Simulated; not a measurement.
# Ga4H7: results and run times by method

Ga4H7 has 11 atoms, and is taken here with a charge of +1 and with spin multiplicity 3, which need not be its ground state. A run at the PBE0-D4/def2-TZVP level (234 basis functions) needed 15 s, on 4 threads of an Arm Neoverse V2.

Neighbour distances: Ga–Ga 2.43 to 2.86 Å, Ga–H 1.56 to 1.83 Å. Single points, computed with an electronic-structure code. Settings: def2-TZVP (234 functions); unrestricted; no search from other starts. Each run used 4 threads of an Arm Neoverse V2.

| Method | Energy (hartree) | Wall time | Notes |
| --- | --- | --- | --- |
| PBE-D4 | −7702.09804 | 6.5 s | started from an earlier run |
| PBE0-D4 | −7702.25317 | 15 s |  |

No ratio is drawn from the two times, since the runs differ in settings.

The PBE0-D4 run was launched with `dft run in.yaml --threads 4 --pin off --events-out ev --progress --plain --max-ram 4787MiB`.

Times are wall-clock times, each measured once on a host shared with other jobs, which makes it rough. The program was a development build of December 2026, and later builds may differ in speed. Results belong to these settings; their convergence is not shown here.
